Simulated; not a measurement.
# What PBE and B3LYP cost for C2H7GaO

C2H7GaO has 11 atoms, and is taken here as neutral and with spin multiplicity 1. A geometry optimisation at the B3LYP/def2-SVP level (109 basis functions) needed 64 s, on 2 threads of an Arm Neoverse V1. Every run below took under five minutes.

Neighbour distances at the start include: Ga–C 1.78 to 2.09 Å, C–O 1.33 Å, Ga–H 1.36 to 1.78 Å, O–H 1.07 Å. Geometry optimisations, computed with an electronic-structure code. Settings: def2-SVP (109 functions).

| Method | Energy (hartree) | Dipole (D) | Wall time | Hardware |
| --- | --- | --- | --- | --- |
| PBE-D4 | −2079.62200 | 2.00 | 32 s | 4 threads, Arm Neoverse N1 |
| B3LYP | −2080.15786 | 2.05 | 64 s | 2 threads, Arm Neoverse V1 |

No cost ratio is given, since the runs differ in hardware and settings.

The B3LYP run was launched with `dft run input.yaml --threads 2 --pin off --max-ram 3072MiB --backend cpu --events-out ev --progress --plain --runs-dir out`.

Each time is the wall time of a single run on a host shared with other jobs, which makes it rough. The times of the program are those of a development build of December 2026. Unless noted, its times include a search for a lower state from other starts. The results hold for the settings shown, and need not be converged.
